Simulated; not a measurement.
# The cost of calculations on Si4H4

Si4H4 (SMILES [Si]1=[SiH][SiH2][SiH]=1) has 8 atoms, and is taken here as neutral and with spin multiplicity 1. A run at the r²SCAN-D4/def2-SVP level (92 basis functions) took 5.1 s, on 1 thread of an Intel Xeon at 2.5 GHz (Skylake/Cascade Lake).

Neighbour distances: Si–Si 2.29 to 2.31 Å, Si–H 1.48 to 1.49 Å. Single points, run with an electronic-structure code. Each run used 1 thread of an Intel Xeon at 2.5 GHz (Skylake/Cascade Lake).

| Method | Basis | Energy (hartree) | HOMO–LUMO gap (eV) | Wall time | Notes |
| --- | --- | --- | --- | --- | --- |
| r²SCAN-D4 | def2-SVP (92 functions) | −1159.81648 | 1.35 | 5.1 s | no search from other starts |
| HF | STO-3G (40 functions) | −1144.56506 | – | 0.80 s |  |

No cost ratio is given, since the runs differ in settings.

The r²SCAN-D4/def2-SVP run was launched with `dft run input.yaml --threads 1 --pin off --max-ram 2610MiB --events-out events.jsonl --progress --plain --runs-dir runs`.

Each time is the wall time of a single run on a shared host, where other jobs can slow it. The program was a development build of December 2026, and later builds may differ in speed. Unless noted, its times include a search for a lower state from other starts. Results belong to these settings; their convergence is not shown here.
